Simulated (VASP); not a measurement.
The cost of calculations on MgZrC

The system is a crystal of composition MgZrC. A run at the r²SCAN level (3 atoms, 12×12×12 k mesh) took 6.0 min in VASP, with 1 MPI rank on an Intel Xeon Platinum 8481C (Sapphire Rapids).

Cell: 3 atoms, space group P-6m2, edges of 3.650, 3.650 and 3.632 Å, angles of 90°, 90° and 120°, 13.96 Å³ per atom. Single points with forces and stress, run with VASP 6.6.1. Settings: a 12×12×12 k mesh; no spin polarisation. Hardware for each run: 1 MPI rank on an Intel Xeon Platinum 8481C (Sapphire Rapids).

Method  Basis                       Gap (eV)  Pressure (GPa)  Wall time  Notes
PBE     PAW (C, Mg, Zr_sv), 600 eV  none      0.1             1.8 min    also fields on a grid
r²SCAN  PAW (C, Mg, Zr_sv), 660 eV  none      −1.8            6.0 min

No ratio is drawn from the two times, since the runs differ in settings. The time of r²SCAN includes a first step with PBE, which took 1.8 min.

Each step of the r²SCAN run was launched with:
    mpirun -np 1 vasp_std > vasp.out

Times are wall-clock times, each measured once on a host shared with other jobs, which makes it rough. Results belong to these settings; their convergence is not shown here.
